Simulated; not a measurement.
# How long does CCSD(T) take for CHBe?

CHBe has 3 atoms, and is taken here as neutral and with spin multiplicity 4, which need not be its ground state. A run at the CCSD(T)/def2-QZVPP level (123 basis functions) took 2.0 s, on 4 threads of an Arm Neoverse V2. Every run below took under ten seconds.

Neighbour distances: Be–C 1.62 Å, C–H 1.08 Å. Single points, run with an electronic-structure code. Settings: def2-QZVPP (123 functions); unrestricted.

| Method | Energy (hartree) | Correlation energy (hartree) | Wall time | Hardware | Notes |
| --- | --- | --- | --- | --- | --- |
| BLYP | −53.26467 | – | 1.6 s | 1 thread, Arm Neoverse V2 |  |
| PBE | −53.19748 | – | 1.4 s | 1 thread, Arm Neoverse V2 |  |
| B97M-V | −53.30420 | – | 9.5 s | 1 thread, Arm Neoverse V2 |  |
| r²SCAN | −53.25694 | – | 2.8 s | 1 thread, Arm Neoverse V2 |  |
| HF | −52.98448 | – | 0.51 s | 1 thread, Arm Neoverse V2 |  |
| B3LYP | −53.29545 | – | 1.4 s | 1 thread, Arm Neoverse V2 |  |
| PBE0 | −53.21133 | – | 1.4 s | 1 thread, Arm Neoverse V2 |  |
| ωB97M-V | −53.25402 | – | 4.5 s | 1 thread, Arm Neoverse V2 |  |
| B2PLYP | −53.23231 | – | 3.3 s | 1 thread, Arm Neoverse V2 | 2 frozen orbitals |
| CCSD(T) | −53.14622 | −0.16174 | 2.0 s | 4 threads, Arm Neoverse V2 | 2 frozen orbitals |

No ratio to PBE is drawn for the higher levels, because of different hardware or searches for a lower state.

The CCSD(T) run was launched with `dft run in.yaml --threads 4 --pin off --events-out ev --progress --plain --max-ram 9574MiB`.

Each time is the wall time of a single run on a host shared with other jobs, which makes it rough. The times of the program are those of a development build of December 2026. Unless noted, its times include a search for a lower state from other starts. The results hold for the settings shown, and need not be converged.
